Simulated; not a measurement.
What PBE and CCSD(T) cost for Hg3

Hg3 has 3 atoms, and is taken here as neutral and with spin multiplicity 1. A run at the CCSD(T)/def2-TZVP level (129 basis functions) needed 15 s, on 4 threads of an Arm Neoverse V2, building on an earlier run.

No bond of normal length joins Hg, Hg and Hg, which come within 3.35 Å. Single points, run with an electronic-structure code. Settings: def2-TZVP (129 functions); core potential; started from an earlier run. Each run used 4 threads of an Arm Neoverse V2.

Method     Energy (hartree)  Correlation energy (hartree)  HOMO–LUMO gap (eV)  Wall time  Notes
PBE        −460.67295        –                             4.32                0.85 s     no search from other starts
revPBE     −460.81380        –                             4.31                0.90 s     no search from other starts
B97M-V     −460.53144        –                             3.97                4.0 s      no search from other starts
r²SCAN     −460.76023        –                             4.75                1.9 s      no search from other starts
BHLYP      −460.17031        –                             6.66                1.4 s      no search from other starts
CAM-B3LYP  −460.42565        –                             7.37                1.4 s      no search from other starts
PBE0       −460.54679        –                             5.57                2.3 s      also forces
B2PLYP     −459.98833        –                             –                   2.4 s      no frozen orbitals; no search from other starts
RPA@PBE    −459.29037        −1.69298                      –                   2.2 s      no frozen orbitals; no search from other starts
CCSD(T)    −458.93718        −1.29013                      –                   15 s       no frozen orbitals; no search from other starts

No ratio to PBE is drawn for the higher levels, because of different settings or a start from an earlier run.

The CCSD(T) run was launched with:
    dft run in.yaml --threads 4 --pin off --events-out ev --progress --plain --max-ram 3916MiB

Each time is the wall time of a single run on a shared host, where other jobs can slow it. The times of the program are those of a development build of December 2026. Unless noted, its times include a search for a lower state from other starts. Results belong to these settings; their convergence is not shown here.
